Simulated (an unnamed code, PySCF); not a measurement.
# Si3PH9O: results and run times by method

Si3PH9O (SMILES [SiH3]O[SiH2][SiH2]P) has 14 atoms, and is taken here as neutral and with spin multiplicity 1.

Neighbour distances include: Si–P 2.27 Å, Si–Si 2.34 Å, Si–O 1.66 Å, P–H 1.43 Å. NMR calculations, computed with PySCF 2.14.0 (with in-house routines). Settings: pcSseg-1 (158 functions); density fitting. Each run used 1 thread of an Arm Neoverse V2.

| Method | Mean H shielding (ppm) | HOMO–LUMO gap (eV) | Wall time |
| --- | --- | --- | --- |
| KT3 | 27.25 | 5.10 | 18 s |
| PBE | 26.90 | 5.03 | 18 s |
| B3LYP | 27.34 | 6.58 | 14 s |
| LC-ωPBE | 27.33 | 11.74 | 23 s |
| PBE0 | 27.13 | 6.97 | 14 s |

At the same numerical settings on the same kind of machine, PBE0 took about 0.75 times as long as PBE. A ratio under one can come from fewer iterations or a quieter host.

Another geometry was used too. Neighbour distances include: Si–P 2.28 Å, Si–Si 2.35 Å, Si–O 1.66 Å, P–H 1.43 Å. Single points, computed with the unnamed code. Each run used 4 threads of an Arm Neoverse V1.

| Method | Basis | Energy (hartree) | Correlation energy (hartree) | Notes |
| --- | --- | --- | --- | --- |
| MP2 | def2-TZVPP (325 functions) | −1288.57459 | −0.76770 | 21 frozen orbitals |
| CCSD(T) | def2-SVP (131 functions) | −1287.97823 | −0.70389 | 21 frozen orbitals |

Another geometry was used too. Neighbour distances include: Si–P 2.25 Å, Si–Si 2.31 Å, Si–O 1.62 Å, P–H 1.38 Å. Single point, run with the unnamed code. Settings: def2-SVP (131 functions); no search from other starts. r²SCAN-D4 result: energy −1289.93566 hartree.

The CCSD(T)/def2-SVP run was launched with `dft run input.yaml --threads 4 --pin off --max-ram 7830MiB --events-out events.jsonl --progress --plain --runs-dir runs`.

Times are wall-clock times, each measured once on a host shared with other jobs, which makes it rough. The unnamed code was a development build of December 2026. Results belong to these settings; their convergence is not shown here.
